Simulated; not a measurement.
WH3SO3Cl: results and run times by method

WH3SO3Cl (SMILES [OH][W]([OH])([OH])(=[S])[Cl]) has 9 atoms, and is taken here as neutral and with spin multiplicity 1. A run at the CCSD(T)/def2-TZVPP level (275 basis functions) needed 5.9 min, on 4 threads of an Intel Xeon Platinum 8488C (Sapphire Rapids). Every run below took under ten minutes.

Neighbour distances: W–Cl 2.41 Å, W–S 2.11 Å, W–O 1.87 to 1.88 Å, O–H 0.96 Å. Single points, run with an electronic-structure code. Settings: core potential. Each one ran with 4 threads of an Intel Xeon Platinum 8488C (Sapphire Rapids).

Method      Basis                       Energy (hartree)  Correlation energy (hartree)  HOMO–LUMO gap (eV)  Dipole (D)  Wall time  Notes
LDA         def2-TZVPP (275 functions)  −1148.79073       –                             3.15                –           1.7 s
revPBE-D4   def2-TZVPP (275 functions)  −1153.20871       –                             3.23                –           2.3 s
B97M-V      def2-TZVPP (275 functions)  −1153.04747       –                             3.67                –           7.5 s
r²SCAN-D4   def2-TZVPP (275 functions)  −1153.22199       –                             3.56                1.64        5.0 s      also forces
HSE06-D4    def2-TZVPP (275 functions)  −1152.77008       –                             4.39                –           4.2 s
PBE0-D4     def2-TZVPP (275 functions)  −1152.79554       –                             5.16                –           4.0 s
r²SCAN0-D4  def2-TZVPP (275 functions)  −1153.09547       –                             5.38                –           6.5 s
B2PLYP      def2-TZVPP (275 functions)  −1152.82101       –                             –                   –           7.5 s      13 frozen orbitals
MP2         def2-QZVPP (482 functions)  −1151.86683       −1.76757                      –                   –           31 s       13 frozen orbitals
RPA@PBE     def2-TZVPP (275 functions)  −1152.33440       −2.37811                      –                   –           9.0 s      13 frozen orbitals
CCSD(T)     def2-TZVPP (275 functions)  −1151.73203       −1.66834                      –                   –           5.9 min    13 frozen orbitals

On like hardware and at like settings, B2PLYP/def2-TZVPP took about 4.4 times as long as LDA/def2-TZVPP, RPA@PBE/def2-TZVPP about 5.3 times and CCSD(T)/def2-TZVPP about 210 times. No ratio to LDA/def2-TZVPP is drawn for r²SCAN-D4/def2-TZVPP or MP2/def2-QZVPP, since the runs differ in settings.

The CCSD(T)/def2-TZVPP run was launched with:
    dft run in.yaml --threads 4 --pin off --events-out ev --progress --plain --max-ram 11315MiB

Times are wall-clock times, each measured once on a shared host, where other jobs can slow it. The program was a development build of December 2026, and later builds may differ in speed. Unless noted, its times include a search for a lower state from other starts. Results belong to these settings; their convergence is not shown here.
